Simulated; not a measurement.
# Timings for BH3TeS: PBE, CCSD(T) and more

BH3TeS has 6 atoms, and is taken here as neutral and with spin multiplicity 1. A run at the CCSD(T)/def2-TZVPP level (165 basis functions) finished in 44 s, on 2 threads of an Arm Neoverse V2.

Neighbour distances include: B–Te 2.13 Å, B–S 1.78 Å, Te–H 1.66 Å, S–H 1.34 Å. Single points, run with an electronic-structure code. Settings: def2-TZVPP (165 functions); core potential. Each one ran with 2 threads of an Arm Neoverse V2.
- PBE-D4: 1.7 s; energy −692.70588 hartree
- r²SCAN-D4: 3.6 s; energy −692.98557 hartree
- B3LYP-D4: 2.4 s; energy −693.04689 hartree
- PBE0-D4: 2.2 s; energy −692.76329 hartree, HOMO–LUMO gap 5.45 eV
- ωB97M-V: 8.0 s; energy −692.85223 hartree
- CCSD(T) (10 frozen orbitals): 44 s; energy −691.80097 hartree, correlation energy −0.78303 hartree

On like hardware and at like settings, r²SCAN-D4 took about 2.1 times as long as PBE-D4, ωB97M-V about 4.7 times and CCSD(T) about 26 times.

The CCSD(T) run was launched with `dft run in.yaml --threads 2 --pin off --events-out ev --progress --plain --max-ram 4352MiB`.

Each time is the wall time of a single run on a shared host, where other jobs can slow it. The times of the program are those of a development build of December 2026. Unless noted, its times include a search for a lower state from other starts. The results hold for the settings shown, and need not be converged.
